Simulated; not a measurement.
# Timings for MoSeBr4: PBE, PBE0 and more

MoSeBr4 has 6 atoms, and is taken here as neutral and with spin multiplicity 3, which need not be its ground state. A run at the PBE0-D4/def2-SVP level (191 basis functions) finished in 11 s, on 4 threads of an Intel Xeon at 2.6 GHz. Every run below took under a minute.

Neighbour distances: Mo–Br 2.46 Å, Mo–Se 2.21 Å. Single points, computed with an electronic-structure code. Settings: def2-SVP (191 functions); unrestricted; no search from other starts; core potential. Hardware for each run: 4 threads of an Intel Xeon at 2.6 GHz.

| Method | Energy (hartree) | Wall time | Notes |
| --- | --- | --- | --- |
| PBE-D4 | −12763.17738 | 5.0 s | started from an earlier run |
| r²SCAN-D4 | −12765.03753 | 13 s | started from an earlier run |
| PBE0-D4 | −12763.53235 | 11 s |  |

No ratio to PBE-D4 is drawn for r²SCAN-D4 or PBE0-D4, because of different settings or a start from an earlier run.

The PBE0-D4 run was launched with `dft run in.yaml --threads 4 --pin off --events-out ev --progress --plain --max-ram 4787MiB`.

Times are wall-clock times, each measured once on a shared host, where other jobs can slow it. The times of the program are those of a development build of December 2026. The results hold for the settings shown, and need not be converged.
